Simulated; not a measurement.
How long does CCSD(T) take for CH3OSSi?

CH3OSSi has 7 atoms, and is taken here with a charge of −1 and with spin multiplicity 1. A run at the CCSD(T)/def2-TZVPPD level (227 basis functions) took 2.0 min, on 2 threads of an Arm Neoverse V2. Every run below took under five minutes.

Neighbour distances: Si–C 1.77 Å, C–O 1.17 Å, S–H 1.34 to 1.41 Å, Si–H 1.53 Å. No bond of normal length joins CHOSi and H2S, which come within 2.40 Å. Single points, run with an electronic-structure code. Settings: def2-TZVPPD (227 functions). Each run used 2 threads of an Arm Neoverse V2.

Method     Energy (hartree)  Correlation energy (hartree)  HOMO–LUMO gap (eV)  Wall time  Notes
PBE-D4     −802.45361        –                             –                   3.0 s
r²SCAN-D4  −802.77540        –                             –                   6.5 s
B3LYP-D4   −802.93857        –                             –                   4.3 s
PBE0-D4    −802.49803        –                             3.68                4.4 s
ωB97M-V    −802.79805        –                             –                   15 s
CCSD(T)    −801.75001        −0.78912                      –                   2.0 min    12 frozen orbitals

On like hardware and at like settings, r²SCAN-D4 took about 2.2 times as long as PBE-D4, ωB97M-V about 4.9 times and CCSD(T) about 41 times.

The CCSD(T) run was launched with:
    dft run in.yaml --threads 2 --pin off --events-out ev --progress --plain --max-ram 4352MiB

Times are wall-clock times, each measured once on a shared host, where other jobs can slow it. The times of the program are those of a development build of December 2026. Unless noted, its times include a search for a lower state from other starts. Results belong to these settings; their convergence is not shown here.
